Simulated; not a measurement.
# The cost of calculations on BeB32As32

The system is a supercell of composition BeB32As32 with a charge of +1 per cell. A run at the HSE06 level (65 atoms, 1×1×1 shifted k mesh) needed 54 s, on one NVIDIA GB300 GPU and 8 threads of an Arm Neoverse V2. Every run below took under a minute.

Cell: 65 atoms, edges of 9.536 Å, angles of 90°, 13.34 Å³ per atom. Single point with forces, populations and analysis of states, run with an electronic-structure code. Settings: plane waves to 420 eV with PAW; a 1×1×1 shifted k mesh; spin-polarised; symmetry off. HSE06 took 54 s on one NVIDIA GB300 GPU and 8 threads of an Arm Neoverse V2. Result: largest force 0.127 eV/Å.

At one k point in this cell, the results of HSE06 may be off.

Starting cell: 65 atoms, edges of 9.536 Å, angles of 90°, 13.34 Å³ per atom. Its atoms' positions may differ from those above. Relaxation of the atoms, run with an electronic-structure code. Further output: populations. Settings: plane waves to 420 eV with PAW; a 1×1×1 shifted k mesh; spin-polarised; symmetry off. PBEsol took 10 s on one NVIDIA GB300 GPU and 8 threads of an Arm Neoverse V2. Result: gap 0.17 eV, net moment 1.00 μB.

The HSE06 run was launched with `dft run in.yaml --threads 8 --pin off --max-ram 118750MiB --runs-dir r --events-out ev --progress --plain --backend cuda --devices 0,`.

Each time is the wall time of a single run on a host shared with other jobs, which makes it rough. Other jobs may have used the GPU too. The program was a development build of December 2026, and later builds may differ in speed. With spin, its times can include a search for a lower state. Gaps lie between the cell's highest filled and lowest empty level on the k mesh. The results hold for the settings shown, and need not be converged.
